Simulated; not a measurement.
SmF2 at 2 levels of theory: results, times and hardware

The system is a crystal of composition SmF2. A run at the r²SCAN level (3 atoms, 10×10×10 k mesh) took 20 s, on 2 threads of an Arm Neoverse V2. Every run below took under a minute.

Cell: 3 atoms, space group Fm-3m, edges of 4.150 Å, angles of 60°, 16.85 Å³ per atom. Single points with forces and stress, run with an electronic-structure code. Settings: a 10×10×10 k mesh. Each run used 2 threads of an Arm Neoverse V2.

Method  Basis        Gap (eV)  Pressure (GPa)  Net moment (μB)  Wall time  Notes
PBE     PAW, 420 eV  none      −3.4            –                1.9 s      no spin polarisation
r²SCAN  PAW, 500 eV  none      −2.3            6.00             20 s       spin-polarised; also populations and fields on a grid

No cost ratio is given, since the runs differ in settings.

The r²SCAN run was launched with:
    dft run input.yaml --threads 2 --pin off --max-ram 2662MiB --backend cpu --events-out ev --progress --plain --runs-dir out

Times are wall-clock times, each measured once on a shared host, where other jobs can slow it. The program was a development build of December 2026, and later builds may differ in speed. With spin, its times can include a search for a lower state. Some runs may not have reached the lowest state. Results belong to these settings; their convergence is not shown here.
